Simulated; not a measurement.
SiP2NH7 at 2 levels of theory: results, times and hardware

SiP2NH7 (SMILES [SiH3]PNP) has 11 atoms, and is taken here as neutral and with spin multiplicity 1. A run at the r²SCAN-D4/def2-SVP level (103 basis functions) needed 2.1 s, on 2 threads of an Arm Neoverse V1. Every run below took under ten seconds.

Neighbour distances include: Si–P 2.25 Å, P–N 1.72 to 1.75 Å, P–H 1.40 to 1.41 Å, Si–H 1.46 to 1.47 Å. Single points, computed with an electronic-structure code. Each one ran with 2 threads of an Arm Neoverse V1.

Method     Basis                     Energy (hartree)  Wall time  Notes
r²SCAN-D4  def2-SVP (103 functions)  −1030.67544       2.1 s      no search from other starts
HF         STO-3G (39 functions)     −1017.23993       0.18 s

No ratio is drawn from the two times, since the runs differ in settings.

The r²SCAN-D4/def2-SVP run was launched with:
    dft run input.yaml --threads 2 --pin off --max-ram 4350MiB --events-out events.jsonl --progress --plain --runs-dir runs

Each time is the wall time of a single run on a shared host, where other jobs can slow it. The program was a development build of December 2026, and later builds may differ in speed. Unless noted, its times include a search for a lower state from other starts. Results belong to these settings; their convergence is not shown here.
